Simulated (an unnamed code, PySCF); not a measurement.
Timings for C3H10O2Si: r²SCAN and more

C3H10O2Si (SMILES CC[SiH](O)OC) has 16 atoms, and is taken here as neutral and with spin multiplicity 1. An NMR calculation at the PBE0/ANO-RCC-VDZP level (138 basis functions) finished in PySCF.

Neighbour distances include: Si–O 1.62 to 1.63 Å, Si–C 1.90 Å, C–O 1.39 Å, C–C 1.53 Å. Single points, run with the unnamed code. Hardware for each run: 2 threads of an Intel Xeon at 2.5 GHz (Skylake/Cascade Lake).

Method     Basis                     Energy (hartree)  Wall time  Notes
r²SCAN-D4  def2-SVP (138 functions)  −559.88256        11 s       no search from other starts
HF         STO-3G (44 functions)     −551.37780        1.7 s

No cost ratio is given, since the runs differ in settings.

Another geometry was used too. Neighbour distances include: Si–O 1.62 to 1.63 Å, Si–C 1.89 Å, C–O 1.40 Å, C–C 1.52 Å. NMR calculation, computed with PySCF 2.14.0 (with in-house routines). Settings: ANO-RCC-VDZP (138 functions); density fitting; PBE0. Result: mean C shielding 167.1 ppm, mean H shielding 29.49 ppm, HOMO–LUMO gap 7.98 eV.

The r²SCAN-D4/def2-SVP run was launched with:
    dft run input.yaml --threads 2 --pin off --max-ram 4350MiB --events-out events.jsonl --progress --plain --runs-dir runs

Times are wall-clock times, each measured once on a shared host, where other jobs can slow it. The unnamed code was a development build of December 2026, and later builds may differ in speed. Unless noted, its times include a search for a lower state from other starts. Results belong to these settings; their convergence is not shown here.
